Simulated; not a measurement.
CH4B2O at 6 levels of theory: results, times and hardware

CH4B2O has 8 atoms, and is taken here as neutral and with spin multiplicity 1. A run at the CCSD(T)/def2-TZVPP level (180 basis functions) needed 13 s, on 2 threads of an Intel Xeon 6975P-C (Granite Rapids). Every run below took under a minute.

Neighbour distances: B–O 1.20 to 1.54 Å, B–C 1.42 Å, C–H 1.09 Å, B–H 1.17 to 1.19 Å. Single points, run with an electronic-structure code. Settings: def2-TZVPP (180 functions). Each one ran with 2 threads of an Intel Xeon 6975P-C (Granite Rapids).

Method     Energy (hartree)  Correlation energy (hartree)  HOMO–LUMO gap (eV)  Wall time  Notes
PBE-D4     −165.25440        –                             –                   0.85 s
r²SCAN-D4  −165.37282        –                             –                   1.5 s
B3LYP-D4   −165.49595        –                             –                   1.2 s
PBE0-D4    −165.26495        –                             3.55                1.1 s
ωB97M-V    −165.40027        –                             –                   2.9 s
CCSD(T)    −165.11289        −0.65065                      –                   13 s       4 frozen orbitals

At the same numerical settings on the same kind of machine, ωB97M-V took about 1.9 times as long as r²SCAN-D4, and CCSD(T) about 8.7 times.

The CCSD(T) run was launched with:
    dft run in.yaml --threads 2 --pin off --events-out ev --progress --plain --max-ram 4352MiB

Times are wall-clock times, each measured once on a host shared with other jobs, which makes it rough. The program was a development build of December 2026, and later builds may differ in speed. Unless noted, its times include a search for a lower state from other starts. The results hold for the settings shown, and need not be converged.
